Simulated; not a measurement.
# WSi127 at 3 levels of theory: results, times and hardware

The system is a supercell of composition WSi127 with a charge of +2 per cell. A run at the HSE06 level (128 atoms, 1×1×1 shifted k mesh) finished in 34 s, on one NVIDIA H100 GPU and 4 threads of an AMD EPYC 7R13 (Zen 3), building on an earlier run. Every run below took under a minute.

Cell: 128 atoms, edges of 15.471 Å, angles of 60°, 20.46 Å³ per atom. Single points with forces, run with an electronic-structure code. Settings: no spin polarisation. Each run used one NVIDIA H100 GPU and 4 threads of an AMD EPYC 7R13 (Zen 3).

| Method | Basis | k mesh | Gap (eV) | Largest force (eV/Å) | Wall time | Notes |
| --- | --- | --- | --- | --- | --- | --- |
| PBE | PAW (an earlier set), 420 eV | 2×2×2 shifted | 0.13 | 0.371 | 18 s | started from an earlier run; also populations and analysis of states |
| r²SCAN | PAW (an earlier set), 500 eV | 2×2×2 shifted | 0.21 | 0.357 | 13 s |  |
| HSE06 | PAW (an earlier set), 420 eV | 1×1×1 shifted | 0.74 | 0.394 | 34 s | started from an earlier run; also populations and analysis of states |

No ratio to PBE is drawn for r²SCAN or HSE06, since the runs differ in settings.

Times are wall-clock times, each measured once on a host shared with other jobs, which makes it rough. Other jobs may have used the GPU too. The program was a development build of December 2026, and later builds may differ in speed. Gaps lie between the cell's highest filled and lowest empty level on the k mesh. The results hold for the settings shown, and need not be converged.
